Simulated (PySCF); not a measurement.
# The cost of calculations on C5H12GeO2

C5H12GeO2 (SMILES C=CC[O][GeH]([CH3])[O]C) has 20 atoms, and is taken here as neutral and with spin multiplicity 1. An NMR calculation at the PBE0/pcSseg-1 level (220 basis functions) took 1.8 min in PySCF, on 1 thread of an Intel Xeon at 2.5 GHz. Every run below took under five minutes.

Neighbour distances include: Ge–O 1.77 to 1.79 Å, Ge–C 1.93 Å, C–O 1.40 to 1.41 Å, C–C 1.33 to 1.50 Å. NMR calculations, run with PySCF 2.14.0 (with in-house routines). Settings: pcSseg-1 (220 functions); density fitting. Each one ran with 1 thread of an Intel Xeon at 2.5 GHz.

| Method | Mean C shielding (ppm) | Mean H shielding (ppm) | HOMO–LUMO gap (eV) | Wall time | Notes |
| --- | --- | --- | --- | --- | --- |
| KT3 | 107.5 | 27.73 | 5.32 | 2.1 min |  |
| PBE0 | 105.1 | 27.64 | 7.63 | 1.8 min | also field gradients |

No ratio is drawn from the two times, since the runs differ in settings.

Each time is the wall time of a single run on a host shared with other jobs, which makes it rough. The results hold for the settings shown, and need not be converged.
